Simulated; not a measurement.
# The cost of calculations on Ag5H6

Ag5H6 has 11 atoms, and is taken here with a charge of −1 and with spin multiplicity 1. A run at the RPA@PBE/def2-TZVPD level (254 basis functions) took 18 s, on 4 threads of an Arm Neoverse V2, building on an earlier run. Every run below took under a minute.

Neighbour distances: Ag–Ag 2.67 to 3.12 Å, Ag–H 1.66 to 1.88 Å. Single points, run with an electronic-structure code. Settings: no search from other starts. Hardware for each run: 4 threads of an Arm Neoverse V2.

| Method | Basis | Energy (hartree) | Correlation energy (hartree) | HOMO–LUMO gap (eV) | Wall time | Notes |
| --- | --- | --- | --- | --- | --- | --- |
| BLYP-D4 | def2-TZVPD (254 functions) | −738.52395 | – | 1.82 | 5.0 s | core potential; started from an earlier run |
| PBE-D4 | def2-TZVPD (254 functions) | −738.74759 | – | 1.85 | 6.0 s | core potential; started from an earlier run; also forces |
| B97M-V | def2-TZVPD (254 functions) | −738.62671 | – | 1.79 | 23 s | core potential; started from an earlier run |
| r²SCAN-D4 | def2-TZVPD (254 functions) | −738.93159 | – | 2.00 | 11 s | core potential; started from an earlier run |
| HF | STO-3G (141 functions) | −25736.22092 | – | 6.47 | 8.0 s |  |
| PBE0-D4 | def2-TZVPD (254 functions) | −738.62361 | – | 2.89 | 9.0 s | core potential; started from an earlier run |
| r²SCAN0-D4 | def2-TZVPD (254 functions) | −738.69670 | – | 3.00 | 14 s | core potential; started from an earlier run |
| MP2 | def2-TZVPD (254 functions) | −736.65158 | −2.69341 | – | 9.5 s | no frozen orbitals; core potential; started from an earlier run |
| RPA@PBE | def2-TZVPD (254 functions) | −737.35180 | −3.51632 | – | 18 s | no frozen orbitals; core potential; started from an earlier run |

No ratio to PBE-D4/def2-TZVPD is drawn for the higher levels, since the runs differ in settings. The highest filled level lies above zero in at least one run, where the extra charge is then held only by the finite basis.

The RPA@PBE/def2-TZVPD run was launched with `dft run in.yaml --threads 4 --pin off --events-out ev --progress --plain --max-ram 4787MiB`.

Each time is the wall time of a single run on a shared host, where other jobs can slow it. The program was a development build of December 2026, and later builds may differ in speed. Results belong to these settings; their convergence is not shown here.
